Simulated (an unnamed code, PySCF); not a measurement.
# C4H8Cl2: results and run times by method

C4H8Cl2 (SMILES CC(CCl)CCl) has 14 atoms, and is taken here as neutral and with spin multiplicity 1. A run at the CCSD(T)/def2-SVP level (132 basis functions) finished in 21 s in the unnamed code, on 2 threads of an AMD EPYC 7R43 (Zen 3).

Neighbour distances: C–Cl 1.81 Å, C–C 1.53 Å, C–H 1.11 Å. Single points, computed with the unnamed code. Each run used 2 threads of an AMD EPYC 7R43 (Zen 3).
- MP2 (def2-TZVPP, 320 functions; 14 frozen orbitals): 11 s; energy −1076.29639 hartree, correlation energy −1.08084 hartree
- CCSD(T) (def2-SVP, 132 functions; 14 frozen orbitals): 21 s; energy −1075.67225 hartree, correlation energy −0.94323 hartree

No cost ratio is given, since the runs differ in settings.

Another geometry was used too. Neighbour distances: C–Cl 1.78 Å, C–C 1.52 to 1.53 Å, C–H 1.09 to 1.10 Å. NMR calculation, run with PySCF 2.14.0 (with in-house routines). Settings: pcSseg-1 (156 functions); density fitting; PBE0 on 1 thread of an Intel Xeon Platinum 8259CL (Cascade Lake). Result: mean C shielding 146.0 ppm, mean H shielding 29.21 ppm, HOMO–LUMO gap 9.13 eV.

Another geometry was used too. Neighbour distances: C–Cl 1.78 Å, C–C 1.53 Å, C–H 1.09 Å. Single point, computed with the unnamed code. Settings: def2-SVP (132 functions); no search from other starts. r²SCAN-D4 took 3.3 s on 2 threads of an Arm Neoverse V1. Result: energy −1077.08866 hartree.

The CCSD(T)/def2-SVP run was launched with `dft run input.yaml --threads 2 --pin off --max-ram 5220MiB --events-out events.jsonl --progress --plain --runs-dir runs`.

Times are wall-clock times, each measured once on a host shared with other jobs, which makes it rough. The unnamed code was a development build of December 2026, and later builds may differ in speed. Unless noted, its times include a search for a lower state from other starts. Results belong to these settings; their convergence is not shown here.
